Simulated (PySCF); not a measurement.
How long does PBE0 take for C4H11BS?

C4H11BS (SMILES CSBC(C)C) has 17 atoms, and is taken here as neutral and with spin multiplicity 1. An NMR calculation at the PBE0/pcSseg-1 level (164 basis functions) finished in 29 s in PySCF, on 1 thread of an Arm Neoverse N1. Every run below took under a minute.

Neighbour distances include: C–S 1.82 Å, B–S 1.77 Å, C–C 1.53 to 1.54 Å, B–C 1.58 Å. NMR calculations, run with PySCF 2.14.0 (with in-house routines). Settings: pcSseg-1 (164 functions); density fitting. Each run used 1 thread of an Arm Neoverse N1.

Method    Mean C shielding (ppm)  Mean H shielding (ppm)  HOMO–LUMO gap (eV)  Wall time  Notes
PBE0      166.0                   29.35                   6.92                29 s       continuum solvent, tetrahydrofuran
mPW1PW91  164.7                   29.49                   6.92                27 s

No ratio is drawn from the two times, since the runs differ in settings.

Each time is the wall time of a single run on a shared host, where other jobs can slow it. The results hold for the settings shown, and need not be converged.
